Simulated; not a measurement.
# Ca3Te2 at 4 levels of theory: results, times and hardware

Ca3Te2 has 5 atoms, and is taken here with a charge of +1 and with spin multiplicity 2. A run at the CCSD(T)/def2-SVP level (124 basis functions) needed 15 s, on one NVIDIA H100 GPU and 2 threads of an AMD EPYC 7R13 (Zen 3), building on an earlier run. Every run below took under a minute.

Neighbour distances: Ca–Te 2.99 Å, Ca–Ca 3.61 to 3.62 Å. Single points, run with an electronic-structure code. Settings: unrestricted; no search from other starts; core potential.

| Method | Basis | Energy (hartree) | Correlation energy (hartree) | Wall time | Hardware | Notes |
| --- | --- | --- | --- | --- | --- | --- |
| PBE-D4 | def2-TZVP (208 functions) | −2568.19380 | – | 9.5 s | 2 threads, AMD EPYC 7R13 (Zen 3) | started from an earlier run |
| r²SCAN-D4 | def2-TZVP (208 functions) | −2568.97022 | – | 23 s | 2 threads, AMD EPYC 7R13 (Zen 3) | started from an earlier run |
| PBE0-D4 | def2-TZVP (208 functions) | −2568.36426 | – | 19 s | 2 threads, AMD EPYC 7R13 (Zen 3) |  |
| CCSD(T) | def2-SVP (124 functions) | −2564.73706 | −0.65138 | 15 s | 1 × NVIDIA H100 + 2 threads, AMD EPYC 7R13 (Zen 3) | 23 frozen orbitals; started from an earlier run |

No ratio to PBE-D4/def2-TZVP is drawn for r²SCAN-D4/def2-TZVP, PBE0-D4/def2-TZVP or CCSD(T)/def2-SVP, because of different hardware or settings or a start from an earlier run.

The CCSD(T)/def2-SVP run was launched with `dft run in.yaml --threads 2 --pin off --events-out ev --progress --plain --max-ram 32768MiB --backend cuda --devices 0, --max-vram 18GiB`.

Times are wall-clock times, each measured once on a shared host, where other jobs can slow it. Other jobs may have used the GPU too. The times of the program are those of a development build of December 2026. Results belong to these settings; their convergence is not shown here.
